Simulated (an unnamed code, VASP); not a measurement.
# How long does HSE06 take for CuIn15P16?

The system is a supercell of composition CuIn15P16. A run at the HSE06 level (32 atoms, 1×1×1 shifted k mesh) needed 21 min in VASP, with 1 MPI rank on an AMD EPYC 9R14 (Zen 4).

Cell: 32 atoms, edges of 10.233 Å, angles of 109.5°, 25.78 Å³ per atom. Single points with forces and stress, computed with VASP 6.6.1. Settings: a 1×1×1 shifted k mesh; no spin polarisation; symmetry off.

| Method | Basis | Pressure (GPa) | Largest force (eV/Å) | Wall time | Hardware | Notes |
| --- | --- | --- | --- | --- | --- | --- |
| PBE | PAW (Cu, In_d, P), 400 eV | 0.3 | 0.029 | 6.7 min | 1 MPI rank, Intel Xeon |  |
| r²SCAN | PAW (Cu, In_d, P), 440 eV | −1.4 | 0.089 | 14 min | 1 MPI rank, Intel Xeon |  |
| HSE06 | PAW (Cu, In_d, P), 400 eV | −1.7 | 0.254 | 21 min | 1 MPI rank, AMD EPYC 9R14 (Zen 4) | PRECFOCK = Fast |

No ratio to PBE is drawn for r²SCAN or HSE06, since the runs differ in hardware or settings. The times of r²SCAN and HSE06 include a first step with PBE, which took 5.7 min and 4.9 min.

The cell is the same as above. Single points with forces, run with the unnamed code. Settings: a 1×1×1 shifted k mesh; no spin polarisation. Hardware for each run: one NVIDIA H100 GPU and 2 threads of an AMD EPYC 7R13 (Zen 3).

| Method | Basis | Gap (eV) | Largest force (eV/Å) |
| --- | --- | --- | --- |
| LDA | PAW (an earlier set), 420 eV | 0.06 | 0.071 |
| r²SCAN | PAW (an earlier set), 500 eV | 0.11 | 0.068 |

Each step of the HSE06 run was launched with `mpirun -np 1 vasp_std > vasp.out`.

Times are wall-clock times, each measured once on a shared host, where other jobs can slow it. The unnamed code was a development build of December 2026. Gaps lie between the cell's highest filled and lowest empty level on the k mesh. The 1×1×1 mesh is coarse, and a denser one would cost more. The results hold for the settings shown, and need not be converged.
